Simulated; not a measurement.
# SiNH2OF2: results and run times by method

SiNH2OF2 (SMILES O[N][SiH](F)F) has 7 atoms, and is taken here as neutral and with spin multiplicity 2. A run at the r²SCAN-D4/def2-SVP level (84 basis functions) took 1.9 s, on 1 thread of an Intel Xeon 6975P-C (Granite Rapids). Every run below took under ten seconds.

Neighbour distances include: Si–F 1.59 to 1.61 Å, Si–N 1.71 Å, N–O 1.32 Å, Si–H 1.44 Å. Single points, computed with an electronic-structure code. Settings: unrestricted. Each run used 1 thread of an Intel Xeon 6975P-C (Granite Rapids).

| Method | Basis | Energy (hartree) | Wall time | Notes |
| --- | --- | --- | --- | --- |
| r²SCAN-D4 | def2-SVP (84 functions) | −619.85780 | 1.9 s | no search from other starts |
| HF | STO-3G (31 functions) | −610.39940 | 0.20 s |  |

No ratio is drawn from the two times, since the runs differ in settings.

The r²SCAN-D4/def2-SVP run was launched with `dft run input.yaml --threads 1 --pin off --max-ram 2610MiB --events-out events.jsonl --progress --plain --runs-dir runs`.

Times are wall-clock times, each measured once on a shared host, where other jobs can slow it. The times of the program are those of a development build of December 2026. Unless noted, its times include a search for a lower state from other starts. The results hold for the settings shown, and need not be converged.
